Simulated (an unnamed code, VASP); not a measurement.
# What PBEsol and HSE06 cost for B12As12

The system is a slab of composition B12As12. A run at the HSE06 level (24 atoms, 4×3×1 k mesh) needed 27 min in VASP, on one NVIDIA H100 GPU and 4 MPI ranks on an AMD EPYC 7R13 (Zen 3).

Cell: 24 atoms, edges of 3.371, 4.768 and 31.543 Å, angles of 90°. Single points with forces and stress, computed with VASP 6.6.1. Settings: no spin polarisation.
- PBEsol (plane waves to 420 eV with PAW (As, B); 6×4×1 mesh; also fields on a grid): 8.6 min with 1 MPI rank on an Intel Xeon (Emerald Rapids); gap 0.21 eV, largest force 0.076 eV/Å
- r²SCAN (plane waves to 460 eV with PAW (As, B); 4×3×1 mesh; also fields on a grid): 19 min with 1 MPI rank on an Intel Xeon (Emerald Rapids); gap 0.50 eV, largest force 0.131 eV/Å
- HSE06 (plane waves to 420 eV with PAW (As, B); 4×3×1 mesh; PRECFOCK = Fast): 27 min on one NVIDIA H100 GPU and 4 MPI ranks on an AMD EPYC 7R13 (Zen 3); gap 0.97 eV, largest force 0.102 eV/Å

No ratio to PBEsol is drawn for r²SCAN or HSE06, since the runs differ in hardware or settings. The times of r²SCAN and HSE06 include a first step with PBE, which took 5.1 min and 82 s. A busy host probably lengthened the run of HSE06.

The cell is the same as above. Single points with forces, populations and analysis of states, computed with the unnamed code. Settings: a 4×3×1 k mesh; no spin polarisation. Hardware for each run: one NVIDIA GB200 GPU and 8 threads of an Arm Neoverse V2.
- r²SCAN (plane waves to 500 eV with PAW): gap 0.49 eV, largest force 0.130 eV/Å
- HSE06 (plane waves to 420 eV with PAW): gap 0.96 eV, largest force 0.097 eV/Å

Each step of the HSE06 (VASP) run was launched with `mpirun -np 4 vasp_std > vasp.out`.

Each time is the wall time of a single run on a shared host, where other jobs can slow it. Other jobs may have used the GPU too. The unnamed code was a development build of December 2026. Gaps lie between the cell's highest filled and lowest empty level on the k mesh. The results hold for the settings shown, and need not be converged.
